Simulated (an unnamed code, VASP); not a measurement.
# What r²SCAN cost for HS

The system is a crystal of composition HS. A relaxation of cell and atoms at the r²SCAN level (2 atoms, 6×6×6 k mesh) finished in 4.7 s in the unnamed code, on 1 thread of an Intel Xeon Platinum 8488C (Sapphire Rapids).

Starting cell: 2 atoms, space group Fm-3m, edges of 3.403 Å, angles of 60°, 13.93 Å³ per atom. Relaxation of cell and atoms, computed with the unnamed code. Settings: plane waves to 500 eV with PAW; a 6×6×6 k mesh; no spin polarisation. r²SCAN took 4.7 s on 1 thread of an Intel Xeon Platinum 8488C (Sapphire Rapids). Result: relaxed volume 9.79 Å³/atom, no gap.

Another cell: 2 atoms, space group Fm-3m, edges of 2.954 Å, angles of 60°, 9.12 Å³ per atom. Single point, computed with VASP 6.6.1. Settings: plane waves to 500 eV with PAW (H, S); a 12×12×12 k mesh; no spin polarisation; PBE. Result: no gap, pressure 4.7 GPa.

The r²SCAN run was launched with `dft run input.yaml --threads 1 --pin off --max-ram 2560MiB --backend cpu --events-out ev --progress --plain --runs-dir out`.

Each time is the wall time of a single run on a shared host, where other jobs can slow it. The unnamed code was a development build of December 2026, and later builds may differ in speed. The results hold for the settings shown, and need not be converged.
